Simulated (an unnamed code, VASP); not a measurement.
# KNaCl2 at 2 levels of theory: results, times and hardware

The system is a crystal of composition KNaCl2. A relaxation of cell and atoms at the r²SCAN+rVV10 level (8 atoms, 4×4×4 k mesh) finished in 2.0 h in VASP, with 1 MPI rank on an AMD EPYC (Zen 5).

Starting cell: 8 atoms, space group I-42d, edges of 6.811 Å, angles of 114°, 114° and 100.8°, 29.89 Å³ per atom. Relaxation of cell and atoms, run with VASP 6.6.1. Settings: plane waves to 550 eV with PAW (Cl, K_sv, Na_pv); a 4×4×4 k mesh; no spin polarisation. r²SCAN+rVV10 took 2.0 h with 1 MPI rank on an AMD EPYC (Zen 5). Result: relaxed volume 28.51 Å³/atom, gap 5.20 eV.

The time of r²SCAN+rVV10 includes a first relaxation with PBE, which took 12 min.

Starting cell: 8 atoms, space group P1, edges of 6.823, 6.721 and 6.765 Å, angles of 113.9°, 114.9° and 99.6°, 29.37 Å³ per atom. Relaxation of cell and atoms, computed with the unnamed code. Settings: plane waves to 420 eV with PAW; a 4×4×4 k mesh; no spin polarisation; PBEsol. Result: relaxed volume 26.45 Å³/atom, gap 4.91 eV.

Each step of the r²SCAN+rVV10 run was launched with `mpirun -np 1 vasp_std > vasp.out`.

Times are wall-clock times, each measured once on a shared host, where other jobs can slow it. The unnamed code was a development build of December 2026. Gaps are read on the k mesh, which can miss the band edges. The results hold for the settings shown, and need not be converged.
